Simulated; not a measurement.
# Timings for B64AsP63: PBE, HSE06 and more

The system is a supercell of composition B64AsP63 with a charge of +1 per cell. A run at the HSE06 level (128 atoms, 1×1×1 shifted k mesh) needed 73 s, on one NVIDIA H100 GPU and 4 threads of an AMD EPYC 7R13 (Zen 3), building on an earlier run. Every run below took under five minutes.

Cell: 128 atoms, edges of 12.864 Å, angles of 60°, 11.76 Å³ per atom. Single points with forces, run with an electronic-structure code. Settings: spin-polarised; total moment held. Hardware for each run: one NVIDIA H100 GPU and 4 threads of an AMD EPYC 7R13 (Zen 3).

| Method | Basis | k mesh | Gap (eV) | Largest force (eV/Å) | Net moment (μB) | Wall time | Notes |
| --- | --- | --- | --- | --- | --- | --- | --- |
| PBE | PAW (an earlier set), 420 eV | 2×2×2 shifted | none | 0.115 | 1.00 | 25 s | started from an earlier run; also populations, field gradients and analysis of states |
| r²SCAN | PAW (an earlier set), 500 eV | 2×2×2 shifted | none | 0.155 | 1.00 | 12 s |  |
| HSE06 | PAW (an earlier set), 420 eV | 1×1×1 shifted | – | 0.076 | – | 73 s | started from an earlier run; also populations, field gradients and analysis of states |

No ratio to PBE is drawn for r²SCAN or HSE06, since the runs differ in settings. At one k point in this cell, the results of HSE06 may be off.

Each time is the wall time of a single run on a host shared with other jobs, which makes it rough. Other jobs may have used the GPU too. The program was a development build of December 2026, and later builds may differ in speed. With spin, its times can include a search for a lower state. Results belong to these settings; their convergence is not shown here.
